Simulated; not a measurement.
SiH2F3 at 12 levels of theory: results, times and hardware

SiH2F3 has 6 atoms, and is taken here as neutral and with spin multiplicity 2. A run at the CCSD(T)/def2-TZVPP level (163 basis functions) finished in 44 s, on 4 threads of a virtual AMD Turin.

Neighbour distances: Si–F 1.58 Å, H–H 0.75 Å. No bond of normal length joins H2 and SiF3, which come within 3.51 Å. The geometry need not be a minimum. Single points, computed with an electronic-structure code. Settings: unrestricted. Each run used 4 threads of a virtual AMD Turin.

Method     Basis                       Energy (hartree)  Correlation energy (hartree)  Wall time  Notes
LDA        def2-TZVPP (163 functions)  −587.40244        –                             0.70 s
PBE-D4     def2-TZVPP (163 functions)  −590.05225        –                             0.96 s
B97M-V     def2-TZVPP (163 functions)  −590.30096        –                             3.1 s
r²SCAN-D4  def2-TZVPP (163 functions)  −590.34473        –                             1.8 s
HF         STO-3G (26 functions)       −580.84154        –                             0.15 s
B3LYP-D4   def2-TZVPP (163 functions)  −590.51709        –                             1.4 s
PBE0-D4    def2-TZVPP (163 functions)  −590.07820        –                             1.1 s
ωB97M-V    def2-TZVPP (163 functions)  −590.38907        –                             2.8 s
B2PLYP     def2-TZVPP (163 functions)  −590.21624        –                             2.0 s      8 frozen orbitals
MP2        def2-QZVPP (301 functions)  −589.67448        −0.95236                      4.1 s      8 frozen orbitals
RPA@PBE    def2-TZVPP (163 functions)  −589.97310        −1.33487                      1.8 s      8 frozen orbitals
CCSD(T)    def2-TZVPP (163 functions)  −589.59964        −0.90286                      44 s       8 frozen orbitals

No ratio to PBE-D4/def2-TZVPP is drawn for the higher levels, because of different settings or searches for a lower state.

The CCSD(T)/def2-TZVPP run was launched with:
    dft run in.yaml --threads 4 --pin off --events-out ev --progress --plain --max-ram 9574MiB

Times are wall-clock times, each measured once on a shared host, where other jobs can slow it. The program was a development build of December 2026, and later builds may differ in speed. Unless noted, its times include a search for a lower state from other starts. The results hold for the settings shown, and need not be converged.
